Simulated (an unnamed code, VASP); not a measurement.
# What r²SCAN cost for LiHF2

The system is a crystal of composition LiHF2. A relaxation of cell and atoms at the r²SCAN+rVV10 level (8 atoms, 12×12×4 k mesh) finished in 1.7 h in VASP, with 1 MPI rank on an Intel Xeon.

Starting cell: 8 atoms, space group P6_3/mmc, edges of 2.990, 2.990 and 8.762 Å, angles of 90°, 90° and 120°, 8.48 Å³ per atom. Relaxation of cell and atoms, run with VASP 6.6.1. Settings: plane waves to 830 eV with PAW (F, H, Li_sv); a 12×12×4 k mesh; no spin polarisation. r²SCAN+rVV10 took 1.7 h with 1 MPI rank on an Intel Xeon. Result: relaxed volume 8.07 Å³/atom, gap 9.21 eV.

The time of r²SCAN+rVV10 includes a first relaxation with PBE, which took 8.3 min.

Starting cell: 8 atoms, space group P1, edges of 3.024, 3.035 and 8.691 Å, angles of 89.8°, 90.6° and 120.2°, 8.61 Å³ per atom. Relaxation of cell and atoms, run with the unnamed code. Further output: fields on a grid. Settings: plane waves to 420 eV with PAW; a 6×6×2 k mesh; no spin polarisation; PBEsol. Result: relaxed volume 8.49 Å³/atom, gap 8.12 eV.

Each step of the r²SCAN+rVV10 run was launched with `mpirun -np 1 vasp_std > vasp.out`.

Each time is the wall time of a single run on a host shared with other jobs, which makes it rough. The unnamed code was a development build of December 2026. Gaps are read on the k mesh, which can miss the band edges. Results belong to these settings; their convergence is not shown here.
